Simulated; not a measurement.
# The cost of calculations on MgSnH2O2Cl2

MgSnH2O2Cl2 has 8 atoms, and is taken here as neutral and with spin multiplicity 1. A run at the r²SCAN-D4/def2-SVP level (118 basis functions) needed 1.9 s, on 2 threads of an Intel Xeon Platinum 8581C (Emerald Rapids). Every run below took under ten seconds.

Neighbour distances include: Sn–Cl 2.46 Å, Mg–Sn 3.15 Å, Sn–O 1.90 Å, Mg–Cl 2.15 to 2.48 Å. Single points, run with an electronic-structure code. Hardware for each run: 2 threads of an Intel Xeon Platinum 8581C (Emerald Rapids).

| Method | Basis | Energy (hartree) | Wall time | Notes |
| --- | --- | --- | --- | --- |
| r²SCAN-D4 | def2-SVP (118 functions) | −1486.12903 | 1.9 s | no search from other starts; core potential |
| HF | STO-3G (66 functions) | −7218.69321 | 0.56 s |  |

No cost ratio is given, since the runs differ in settings.

The r²SCAN-D4/def2-SVP run was launched with `dft run input.yaml --threads 2 --pin off --max-ram 4350MiB --events-out events.jsonl --progress --plain --runs-dir runs`.

Each time is the wall time of a single run on a host shared with other jobs, which makes it rough. The times of the program are those of a development build of December 2026. Unless noted, its times include a search for a lower state from other starts. Results belong to these settings; their convergence is not shown here.
